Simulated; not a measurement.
# Timings for CH3STe: PBE0 and CCSD(T)

CH3STe (SMILES C[S+]=[Te]) has 6 atoms, and is taken here with a charge of +1 and with spin multiplicity 3, which need not be its ground state. A run at the CCSD(T)/def2-TZVPP level (165 basis functions) needed 3.0 min, on 2 threads of an Arm Neoverse V2.

Neighbour distances: Te–S 2.34 Å, C–S 1.82 Å, C–H 1.10 Å. Single points, computed with an electronic-structure code. Settings: unrestricted; core potential. Each run used 2 threads of an Arm Neoverse V2.
- PBE0 (def2-TZVPD, 169 functions; also forces): 5.1 s; energy −705.68409 hartree
- CCSD(T) (def2-TZVPP, 165 functions; 10 frozen orbitals): 3.0 min; energy −704.71579 hartree, correlation energy −0.79864 hartree

No ratio is drawn from the two times, since the runs differ in settings.

The CCSD(T)/def2-TZVPP run was launched with `dft run input.yaml --threads 2 --pin off --max-ram 4350MiB --events-out events.jsonl --progress --plain --runs-dir runs`.

Each time is the wall time of a single run on a host shared with other jobs, which makes it rough. The times of the program are those of a development build of December 2026. Unless noted, its times include a search for a lower state from other starts. Results belong to these settings; their convergence is not shown here.
